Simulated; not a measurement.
# How long does CCSD(T) take for BNHSF?

BNHSF (SMILES FBN=S) has 5 atoms, and is taken here as neutral and with spin multiplicity 3, which need not be its ground state. A run at the CCSD(T)/def2-TZVPP level (149 basis functions) finished in 2.2 min, on 1 thread of an Arm Neoverse V2. Every run below took under five minutes.

Neighbour distances: N–S 1.54 Å, B–F 1.32 Å, B–N 1.42 Å, B–H 1.21 Å. Single point, computed with an electronic-structure code. Settings: def2-TZVPP (149 functions); unrestricted. CCSD(T) (8 frozen orbitals) took 2.2 min on 1 thread of an Arm Neoverse V2. Result: energy −577.55183 hartree, correlation energy −0.73331 hartree.

Another geometry was used too. Neighbour distances: N–S 1.52 Å, B–F 1.33 Å, B–N 1.35 Å, B–H 1.18 Å. Single point, run with an electronic-structure code. Settings: def2-SVP (65 functions); unrestricted; no search from other starts. r²SCAN-D4 took 2.2 s on 1 thread of an Arm Neoverse V2. Result: energy −577.87765 hartree.

The CCSD(T)/def2-TZVPP run was launched with `dft run input.yaml --threads 1 --pin off --max-ram 2610MiB --events-out events.jsonl --progress --plain --runs-dir runs`.

Each time is the wall time of a single run on a shared host, where other jobs can slow it. The program was a development build of December 2026, and later builds may differ in speed. Unless noted, its times include a search for a lower state from other starts. The results hold for the settings shown, and need not be converged.
